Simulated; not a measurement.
# Al2BH5O: results and run times by method

Al2BH5O has 9 atoms, and is taken here as neutral and with spin multiplicity 1. A run at the CCSD(T)/def2-TZVPP level (216 basis functions) needed 71 s, on 2 threads of an Arm Neoverse V1. Every run below took under five minutes.

Neighbour distances include: Al–Al 2.66 Å, Al–O 1.78 Å, B–O 1.32 Å, Al–H 1.60 to 1.90 Å. No bond of normal length joins Al2BH4O and H, which come within 0.85 Å. Single points, run with an electronic-structure code. Settings: def2-TZVPP (216 functions). Each one ran with 2 threads of an Arm Neoverse V1.

| Method | Energy (hartree) | Correlation energy (hartree) | HOMO–LUMO gap (eV) | Wall time | Notes |
| --- | --- | --- | --- | --- | --- |
| PBE-D4 | −587.60269 | – | – | 3.0 s |  |
| r²SCAN-D4 | −587.88492 | – | – | 6.5 s |  |
| B3LYP-D4 | −588.06581 | – | – | 4.1 s |  |
| PBE0-D4 | −587.65146 | – | 4.00 | 4.3 s |  |
| ωB97M-V | −587.91553 | – | – | 15 s |  |
| CCSD(T) | −586.91822 | −0.57991 | – | 71 s | 12 frozen orbitals |

On like hardware and at like settings, r²SCAN-D4 took about 2.2 times as long as PBE-D4, ωB97M-V about 5.1 times and CCSD(T) about 24 times.

The CCSD(T) run was launched with `dft run in.yaml --threads 2 --pin off --events-out ev --progress --plain --max-ram 4352MiB`.

Times are wall-clock times, each measured once on a shared host, where other jobs can slow it. The times of the program are those of a development build of December 2026. Unless noted, its times include a search for a lower state from other starts. The results hold for the settings shown, and need not be converged.
